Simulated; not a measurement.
# C3H5FO: results and run times by method

C3H5FO (SMILES OC1(F)CC1) has 10 atoms, and is taken here as neutral and with spin multiplicity 1. A run at the CCSD(T)/def2-TZVPP level (225 basis functions) took 75 s, on 4 threads of an Arm Neoverse V2. Every run below took under five minutes.

Neighbour distances include: C–F 1.37 Å, C–O 1.36 Å, C–C 1.47 to 1.53 Å, O–H 0.96 Å. Single points, computed with an electronic-structure code. Each one ran with 4 threads of an Arm Neoverse V2.

| Method | Basis | Energy (hartree) | Correlation energy (hartree) | HOMO–LUMO gap (eV) | Dipole (D) | Wall time | Notes |
| --- | --- | --- | --- | --- | --- | --- | --- |
| PBE-D4 | def2-TZVPP (225 functions) | −292.15821 | – | 6.70 | 1.76 | 1.6 s | also forces |
| r²SCAN-D4 | def2-TZVPP (225 functions) | −292.33374 | – | 7.76 | 1.82 | 2.8 s | also forces |
| PBE0-D4 | def2-TZVPP (225 functions) | −292.17157 | – | 9.08 | – | 1.6 s |  |
| ωB97M-V | def2-TZVPP (225 functions) | −292.38006 | – | 12.83 | 1.86 | 6.5 s | also forces |
| ωB97X-V | def2-TZVPP (225 functions) | −292.39111 | – | 13.42 | – | 4.3 s |  |
| B2PLYP | def2-TZVPP (225 functions) | −292.26900 | – | – | – | 3.4 s | 5 frozen orbitals |
| MP2 | def2-QZVPP (435 functions) | −291.96975 | −1.05888 | – | – | 13 s | 5 frozen orbitals |
| CCSD(T) | def2-TZVPP (225 functions) | −291.94405 | −1.04617 | – | – | 75 s | 5 frozen orbitals |

At the same numerical settings on the same kind of machine, r²SCAN-D4/def2-TZVPP took about 1.8 times as long as PBE-D4/def2-TZVPP, and ωB97M-V/def2-TZVPP about 4.1 times. No ratio to PBE-D4/def2-TZVPP is drawn for the other higher levels, since the runs differ in settings.

The CCSD(T)/def2-TZVPP run was launched with `dft run in.yaml --threads 4 --pin off --events-out ev --progress --plain --max-ram 10444MiB`.

Each time is the wall time of a single run on a host shared with other jobs, which makes it rough. The program was a development build of December 2026, and later builds may differ in speed. Unless noted, its times include a search for a lower state from other starts. Results belong to these settings; their convergence is not shown here.
